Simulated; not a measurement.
# How long does CCSD(T) take for C5H9ClS?

C5H9ClS (SMILES CCC(=S)CCCl) has 16 atoms, and is taken here as neutral and with spin multiplicity 1. A run at the CCSD(T)/def2-SVP level (151 basis functions) took 40 s, on 4 threads of an Arm Neoverse V1.

Neighbour distances: C–Cl 1.81 Å, C–S 1.63 Å, C–C 1.50 to 1.52 Å, C–H 1.10 to 1.11 Å. Single points, run with an electronic-structure code. Hardware for each run: 4 threads of an Arm Neoverse V1.
- MP2 (def2-TZVPP, 365 functions; 15 frozen orbitals): 18 s; energy −1052.90656 hartree, correlation energy −1.21739 hartree
- CCSD(T) (def2-SVP, 151 functions; 15 frozen orbitals): 40 s; energy −1052.26404 hartree, correlation energy −1.08212 hartree

No ratio is drawn from the two times, since the runs differ in settings.

Another geometry was used too. Neighbour distances: C–Cl 1.78 Å, C–S 1.62 Å, C–C 1.49 to 1.53 Å, C–H 1.09 to 1.10 Å. Single point, computed with an electronic-structure code. Settings: def2-SVP (151 functions); no search from other starts. r²SCAN-D4 took 2.8 s on 4 threads of an Arm Neoverse V1. Result: energy −1053.74356 hartree.

The CCSD(T)/def2-SVP run was launched with `dft run input.yaml --threads 4 --pin off --max-ram 7830MiB --events-out events.jsonl --progress --plain --runs-dir runs`.

Each time is the wall time of a single run on a shared host, where other jobs can slow it. The times of the program are those of a development build of December 2026. Unless noted, its times include a search for a lower state from other starts. The results hold for the settings shown, and need not be converged.
